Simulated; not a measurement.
How long does PBE0 take for CH2Cl3Ta?

CH2Cl3Ta has 7 atoms, and is taken here as neutral and with spin multiplicity 3, which need not be its ground state. A run at the PBE0-D4/def2-TZVP level (194 basis functions) took 11 s, on 4 threads of an Arm Neoverse V1. Every run below took under a minute.

Neighbour distances: Ta–Cl 2.29 to 2.32 Å, Ta–C 1.91 Å, C–H 1.10 Å. Single points, computed with an electronic-structure code. Settings: def2-TZVP (194 functions); unrestricted; no search from other starts; core potential. Hardware for each run: 4 threads of an Arm Neoverse V1.

Method     Energy (hartree)  Wall time  Notes
PBE-D4     −1476.51314       4.6 s      started from an earlier run
r²SCAN-D4  −1477.01548       11 s       started from an earlier run
PBE0-D4    −1476.58438       11 s

No ratio to PBE-D4 is drawn for r²SCAN-D4 or PBE0-D4, because of different settings or a start from an earlier run.

The PBE0-D4 run was launched with:
    dft run in.yaml --threads 4 --pin off --events-out ev --progress --plain --max-ram 3916MiB

Times are wall-clock times, each measured once on a shared host, where other jobs can slow it. The times of the program are those of a development build of December 2026. The results hold for the settings shown, and need not be converged.
